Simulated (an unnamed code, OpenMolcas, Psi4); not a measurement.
# Timings for CH5NSi: PBE, CCSD(T) and more

CH5NSi has 8 atoms, and is taken here with a charge of +1 and with spin multiplicity 2. A run at the CCSD(T)/def2-SVPD level (104 basis functions) took 88 s in the unnamed code, on 1 thread of an Arm Neoverse V1.

Neighbour distances: Si–N 1.71 Å, Si–C 1.90 Å, N–H 1.01 Å, C–H 1.09 to 1.10 Å. Single points, run with the unnamed code. Settings: def2-SVPD (104 functions); unrestricted. Hardware for each run: 1 thread of an Arm Neoverse V1.

| Method | Energy (hartree) | Correlation energy (hartree) | Wall time | Notes |
| --- | --- | --- | --- | --- |
| BLYP | −384.85707 | – | 11 s |  |
| PBE | −384.62697 | – | 11 s |  |
| r²SCAN | −384.81499 | – | 23 s |  |
| HF | −383.73182 | – | 5.1 s |  |
| B3LYP | −384.92066 | – | 15 s |  |
| HSE06 | −384.65130 | – | 15 s |  |
| PBE0 | −384.66294 | – | 15 s |  |
| PBE-QIDH | −384.53382 | – | 17 s | 7 frozen orbitals |
| MP2 | −384.12983 | −0.39801 | 6.3 s | 7 frozen orbitals |
| RPA@PBE | −384.38439 | −0.68321 | 21 s | 7 frozen orbitals |
| CCSD(T) | −384.18068 | −0.44886 | 88 s | 7 frozen orbitals |

No ratio to PBE is drawn for the higher levels, because of different settings or searches for a lower state. MP2 gives 89 % of the correlation energy of CCSD(T).

The geometry is the same as above. Single points, computed with OpenMolcas 26.06. Settings: def2-SVPD (104 functions); unrestricted. Each one ran with 1 thread of an Intel Xeon Platinum 8259CL (Cascade Lake).

| Method | Energy (hartree) |
| --- | --- |
| PBE | −384.62697 |
| r²SCAN | −384.81500 |
| HF | −383.73182 |
| PBE0 | −384.66294 |

The geometry is the same as above. Single points, run with Psi4 1.11. Settings: def2-SVPD (104 functions); unrestricted.

| Method | Energy (hartree) | Correlation energy (hartree) | Notes |
| --- | --- | --- | --- |
| HSE06 | −384.68598 | – | also forces |
| CCSD | −384.16540 | −0.43357 | 7 frozen orbitals |

The CCSD(T) run was launched with `dft run job.yaml --threads 1 --pin off --max-ram 3480MiB --events-out events.jsonl --progress --plain --runs-dir runs`.

Each time is the wall time of a single run on a shared host, where other jobs can slow it. The unnamed code was a development build of December 2026, and later builds may differ in speed. Unless noted, its times include a search for a lower state from other starts. The results hold for the settings shown, and need not be converged.
